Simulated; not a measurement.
# CuGaTe2: results and run times by method

The system is a crystal of composition CuGaTe2. A run at the HSE06 level (4 atoms, 6×6×4 k mesh) finished in 1.7 min, on 4 threads of an AMD EPYC 9R45 (Zen 5). Every run below took under five minutes.

Cell: 4 atoms, space group P3m1, edges of 4.207, 4.207 and 6.897 Å, angles of 90°, 90° and 120°, 26.43 Å³ per atom. Single points with forces, stress and bands on a path, computed with an electronic-structure code. Settings: no spin polarisation. Hardware for each run: 4 threads of an AMD EPYC 9R45 (Zen 5).
- PBE (plane waves to 420 eV with PAW; 12×12×4 mesh): 3.3 s; no gap, pressure 4.1 GPa, largest force 0.206 eV/Å
- r²SCAN (plane waves to 500 eV with PAW; 12×12×4 mesh): 8.5 s; no gap, pressure 2.4 GPa, largest force 0.015 eV/Å
- HSE06 (plane waves to 420 eV with PAW; 6×6×4 mesh; also fields on a grid): 1.7 min; no gap, pressure 2.9 GPa, largest force 0.209 eV/Å

No ratio to PBE is drawn for r²SCAN or HSE06, since the runs differ in settings.

The HSE06 run was launched with `dft run input.yaml --threads 4 --pin off --max-ram 3686MiB --backend cpu --events-out ev --progress --plain --runs-dir out`.

Times are wall-clock times, each measured once on a shared host, where other jobs can slow it. The times of the program are those of a development build of December 2026. The results hold for the settings shown, and need not be converged.
